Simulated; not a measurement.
# How long does PBE0 take for SiH2Cl2?

SiH2Cl2 has 5 atoms, and is taken here as neutral and with spin multiplicity 1. A geometry optimisation at the PBE0-D4/def2-SVP level (64 basis functions) finished in 25 s, on 1 thread of an Arm Neoverse V2.

Neighbour distances at the start: Si–Cl 2.08 Å, Cl–H 1.34 Å, Si–H 1.54 Å. No bond of normal length joins SiHCl and HCl, which come within 2.66 Å. Geometry optimisation, computed with an electronic-structure code. Settings: def2-SVP (64 functions). PBE0-D4 took 25 s on 1 thread of an Arm Neoverse V2. Result: energy −1210.28175 hartree, dipole 3.00 D.

Neighbour distances at the start: Si–Cl 2.10 Å, Cl–H 1.34 Å, Si–H 1.55 Å. No bond of normal length joins SiHCl and HCl, which come within 2.66 Å. Geometry optimisation, computed with an electronic-structure code. Settings: def2-SVP (64 functions). PBE took 14 s on 1 thread of an Intel Xeon 6975P-C (Granite Rapids). Result: energy −1210.17395 hartree, dipole 3.02 D.

The PBE0-D4 run was launched with `dft run input.yaml --threads 1 --pin off --max-ram 2048MiB --backend cpu --events-out ev --progress --plain --runs-dir out`.

Each time is the wall time of a single run on a host shared with other jobs, which makes it rough. The times of the program are those of a development build of December 2026. Unless noted, its times include a search for a lower state from other starts. The results hold for the settings shown, and need not be converged.
